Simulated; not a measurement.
How long does CCSD(T) take for CSi3?

CSi3 has 4 atoms, and is taken here as neutral and with spin multiplicity 1. A run at the CCSD(T)/def2-TZVPP level (157 basis functions) needed 18 s, on 4 threads of an Arm Neoverse V2, building on an earlier run. Every run below took under a minute.

Neighbour distances: Si–Si 2.23 Å, Si–C 1.69 to 1.70 Å. Single points, run with an electronic-structure code. Settings: no search from other starts; started from an earlier run. Each run used 4 threads of an Arm Neoverse V2.

Method      Basis                       Energy (hartree)  Correlation energy (hartree)  HOMO–LUMO gap (eV)  Dipole (D)  Wall time  Notes
PBE-D4      def2-TZVP (142 functions)   −905.94351        –                             –                   0.32        6.5 s      also forces
r²SCAN-D4   def2-TZVP (142 functions)   −906.30829        –                             –                   –           18 s
B3LYP-D4    def2-TZVP (142 functions)   −906.48327        –                             0.87                –           4.6 s
PBE0-D4     def2-TZVP (142 functions)   −906.00263        –                             1.16                –           9.5 s
r²SCANh-D4  def2-TZVP (142 functions)   −906.29628        –                             0.39                –           19 s
CCSD(T)     def2-TZVPP (157 functions)  −904.98876        −0.50506                      –                   –           18 s       16 frozen orbitals

No ratio to PBE-D4/def2-TZVP is drawn for the higher levels, since the runs differ in settings.

The CCSD(T)/def2-TZVPP run was launched with:
    dft run in.yaml --threads 4 --pin off --events-out ev --progress --plain --max-ram 3916MiB

Times are wall-clock times, each measured once on a host shared with other jobs, which makes it rough. The times of the program are those of a development build of December 2026. Results belong to these settings; their convergence is not shown here.
